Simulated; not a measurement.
# Timings for W3Si7: PBE, PBE0 and more

W3Si7 has 10 atoms, and is taken here as neutral and with spin multiplicity 3, which need not be its ground state. A run at the PBE0-D4/def2-SVP level (222 basis functions) finished in 70 s, on 4 threads of an Arm Neoverse V2. Every run below took under five minutes.

Neighbour distances: W–W 3.15 to 3.51 Å, W–Si 2.40 to 2.72 Å, Si–Si 2.35 to 2.75 Å. Single points, run with an electronic-structure code. Settings: def2-SVP (222 functions); unrestricted; no search from other starts; core potential. Each one ran with 4 threads of an Arm Neoverse V2.
- PBE-D4 (started from an earlier run): 60 s; energy −2226.21590 hartree
- r²SCAN-D4 (started from an earlier run): 2.4 min; energy −2226.95844 hartree
- PBE0-D4: 70 s; energy −2226.15880 hartree

No ratio to PBE-D4 is drawn for r²SCAN-D4 or PBE0-D4, because of different settings or a start from an earlier run. ⟨S²⟩ of the unrestricted determinant reaches 2.55, against 2.00 for a pure spin state.

The PBE0-D4 run was launched with `dft run in.yaml --threads 4 --pin off --events-out ev --progress --plain --max-ram 6963MiB`.

Each time is the wall time of a single run on a shared host, where other jobs can slow it. The times of the program are those of a development build of December 2026. The results hold for the settings shown, and need not be converged.
